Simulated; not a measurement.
# C4H2ClFN2 at 3 levels of theory: results, times and hardware

C4H2ClFN2 (SMILES Fc1ncncc1Cl) has 10 atoms, and is taken here as neutral and with spin multiplicity 1. A run at the CCSD(T)/def2-SVP level (126 basis functions) finished in 27 s, on 2 threads of an Arm Neoverse V2.

Neighbour distances include: C–Cl 1.72 Å, C–F 1.32 Å, C–N 1.31 to 1.34 Å, C–C 1.40 Å. Single points, computed with an electronic-structure code. Hardware for each run: 2 threads of an Arm Neoverse V2.

| Method | Basis | Energy (hartree) | Correlation energy (hartree) | Wall time | Notes |
| --- | --- | --- | --- | --- | --- |
| MP2 | def2-TZVPP (287 functions) | −822.04618 | −1.43406 | 9.9 s | 12 frozen orbitals |
| CCSD(T) | def2-SVP (126 functions) | −821.24278 | −1.21292 | 27 s | 12 frozen orbitals |

No cost ratio is given, since the runs differ in settings.

Another geometry was used too. Neighbour distances include: C–Cl 1.72 Å, C–F 1.33 Å, C–N 1.31 to 1.32 Å, C–C 1.39 to 1.40 Å. Single point, run with an electronic-structure code. Settings: def2-SVP (126 functions); no search from other starts. r²SCAN-D4 took 2.5 s on 2 threads of an Arm Neoverse V2. Result: energy −822.53467 hartree.

The CCSD(T)/def2-SVP run was launched with `dft run input.yaml --threads 2 --pin off --max-ram 4350MiB --events-out events.jsonl --progress --plain --runs-dir runs`.

Times are wall-clock times, each measured once on a shared host, where other jobs can slow it. The times of the program are those of a development build of December 2026. Unless noted, its times include a search for a lower state from other starts. The results hold for the settings shown, and need not be converged.
